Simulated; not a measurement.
# The cost of calculations on Ca4Ni8O4

The system is an interface cell of composition Ca4Ni8O4. A relaxation of the atoms at the r²SCAN+rVV10 level (16 atoms, 8×8×1 k mesh) took 1.8 min, on one NVIDIA H100 GPU and 2 threads of an AMD EPYC 7R13 (Zen 3).

Starting cell: 16 atoms, edges of 3.380, 3.380 and 26.940 Å, angles of 90°. Relaxation of the atoms, computed with an electronic-structure code. Further output: populations. Settings: plane waves to 500 eV with PAW (an earlier set); an 8×8×1 k mesh; spin-polarised. r²SCAN+rVV10 took 1.8 min on one NVIDIA H100 GPU and 2 threads of an AMD EPYC 7R13 (Zen 3). Result: no gap, net moment 5.96 μB.

Another structure of this composition, at the start: 16 atoms, edges of 3.371, 3.371 and 27.462 Å, angles of 90°. Relaxation of the atoms, run with an electronic-structure code. Further output: populations. Settings: plane waves to 420 eV with PAW (an earlier set); a 7×7×1 k mesh; spin-polarised. PBEsol took 48 s on one NVIDIA H100 GPU and 2 threads of an AMD EPYC 7R13 (Zen 3). Result: no gap, net moment 4.67 μB.

Times are wall-clock times, each measured once on a host shared with other jobs, which makes it rough. Other jobs may have used the GPU too. The times of the program are those of a development build of December 2026. With spin, its times can include a search for a lower state. Some runs may not have reached the lowest state. Results belong to these settings; their convergence is not shown here.
